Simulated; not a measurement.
# GaB2SiH4Cl at 3 levels of theory: results, times and hardware

GaB2SiH4Cl has 9 atoms, and is taken here as neutral and with spin multiplicity 1. A run at the CCSD(T)/def2-SVP level (116 basis functions) took 12 s, on 2 threads of an Intel Xeon Platinum 8259CL (Cascade Lake). Every run below took under a minute.

Neighbour distances include: Ga–Cl 2.75 Å, Ga–B 2.33 Å, B–Cl 1.82 Å, B–Si 1.92 to 1.95 Å. Single points, run with an electronic-structure code. Hardware for each run: 2 threads of an Intel Xeon Platinum 8259CL (Cascade Lake).
- PBE0 (def2-TZVPD, 253 functions; also forces): 14 s; energy −2726.08448 hartree, HOMO–LUMO gap 3.05 eV, dipole 1.51 D
- MP2 (def2-TZVPP, 250 functions; 21 frozen orbitals): 12 s; energy −2724.12437 hartree, correlation energy −0.74073 hartree
- CCSD(T) (def2-SVP, 116 functions; 21 frozen orbitals): 12 s; energy −2723.51132 hartree, correlation energy −0.68723 hartree

No ratio to PBE0/def2-TZVPD is drawn for MP2/def2-TZVPP or CCSD(T)/def2-SVP, since the runs differ in settings.

The CCSD(T)/def2-SVP run was launched with `dft run input.yaml --threads 2 --pin off --max-ram 4350MiB --events-out events.jsonl --progress --plain --runs-dir runs`.

Times are wall-clock times, each measured once on a shared host, where other jobs can slow it. The times of the program are those of a development build of December 2026. Unless noted, its times include a search for a lower state from other starts. The results hold for the settings shown, and need not be converged.
